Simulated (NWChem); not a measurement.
# C3H4O: results and run times by method

C3H4O (SMILES C[C]C=O) has 8 atoms, and is taken here as neutral and with spin multiplicity 3, which need not be its ground state. A run at the B3LYP/6-31G* level (68 basis functions) took 51 s in NWChem, on 1 thread of an Intel Xeon Platinum 8488C (Sapphire Rapids).

Neighbour distances: C–O 1.23 Å, C–C 1.40 to 1.44 Å, C–H 1.09 to 1.10 Å. Single points with forces, run with NWChem 7.3.0. Settings: unrestricted. Each run used 1 thread of an Intel Xeon Platinum 8488C (Sapphire Rapids).
- HF (3-21G, 44 functions): 2.9 s; energy −189.63942 hartree, dipole 2.08 D
- B3LYP (6-31G*, 68 functions; Cartesian functions): 51 s; energy −191.81631 hartree, dipole 2.47 D

No ratio is drawn from the two times, since the runs differ in settings. ⟨S²⟩ of the unrestricted determinant reaches 2.21, against 2.00 for a pure spin state.

The B3LYP/6-31G* run was launched with `python run.py`.

Times are wall-clock times, each measured once on a shared host, where other jobs can slow it. The results hold for the settings shown, and need not be converged.
